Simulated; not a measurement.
# Timings for C2H9AlClN: PBE0 and B3LYP

C2H9AlClN has 14 atoms, and is taken here as neutral and with spin multiplicity 1. A geometry optimisation at the B3LYP-D4/def2-SVP level (123 basis functions) took 50 s, on 4 threads of an Arm Neoverse N1. Every run below took under a minute.

Neighbour distances at the start include: Al–Cl 2.20 Å, Al–N 1.77 Å, Al–C 1.94 Å, N–H 1.02 Å. No bond of normal length joins CH5AlClN and CH4, which come within 2.64 Å. Geometry optimisation, run with an electronic-structure code. Settings: def2-SVP (123 functions); unrestricted. B3LYP-D4 took 50 s on 4 threads of an Arm Neoverse N1. Result: energy −838.86731 hartree, dipole 2.40 D.

Neighbour distances at the start include: Al–Cl 2.20 Å, Al–N 1.77 Å, Al–C 1.94 Å, N–H 1.01 Å. No bond of normal length joins CH5AlClN and CH4, which come within 2.64 Å. Geometry optimisation, run with an electronic-structure code. Settings: 6-31G* (101 functions). PBE0 took 34 s on 2 threads of an Arm Neoverse V2. Result: energy −838.65728 hartree, dipole 2.84 D.

The B3LYP-D4/def2-SVP run was launched with `dft run input.yaml --threads 4 --pin off --max-ram 5120MiB --backend cpu --events-out ev --progress --plain --runs-dir out`.

Times are wall-clock times, each measured once on a host shared with other jobs, which makes it rough. The times of the program are those of a development build of December 2026. Unless noted, its times include a search for a lower state from other starts. Results belong to these settings; their convergence is not shown here.
